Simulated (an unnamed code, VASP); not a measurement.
# How long does r²SCAN take for Sc2SnS4?

The system is a crystal of composition Sc2SnS4. A relaxation of cell and atoms at the r²SCAN+rVV10 level (7 atoms, 6×6×4 k mesh) needed 1.8 min in the unnamed code, on 4 threads of an Arm Neoverse V1.

Starting cell: 7 atoms, space group C2/m, edges of 7.006, 7.006 and 6.362 Å, angles of 99.4°, 99.4° and 30.8°, 22.53 Å³ per atom. Relaxation of cell and atoms, computed with the unnamed code. Further output: fields on a grid. Settings: plane waves to 500 eV with PAW; a 6×6×4 k mesh; no spin polarisation. r²SCAN+rVV10 took 1.8 min on 4 threads of an Arm Neoverse V1. Result: relaxed volume 22.95 Å³/atom, gap 1.11 eV.

The cell is the same as at the start above. Single point with forces, stress and fields on a grid, run with VASP 6.6.1. Settings: plane waves to 500 eV with PAW (S, Sc_sv, Sn_d); a 6×6×4 k mesh; no spin polarisation; PBEsol. Result: gap 0.82 eV, pressure 0.1 GPa, largest force 0.035 eV/Å.

The r²SCAN+rVV10 run was launched with `dft run input.yaml --threads 4 --pin off --max-ram 4608MiB --backend cpu --events-out ev --progress --plain --runs-dir out`.

Each time is the wall time of a single run on a shared host, where other jobs can slow it. The times of the unnamed code are those of a development build of December 2026. Gaps are read on the k mesh, which can miss the band edges. The results hold for the settings shown, and need not be converged.
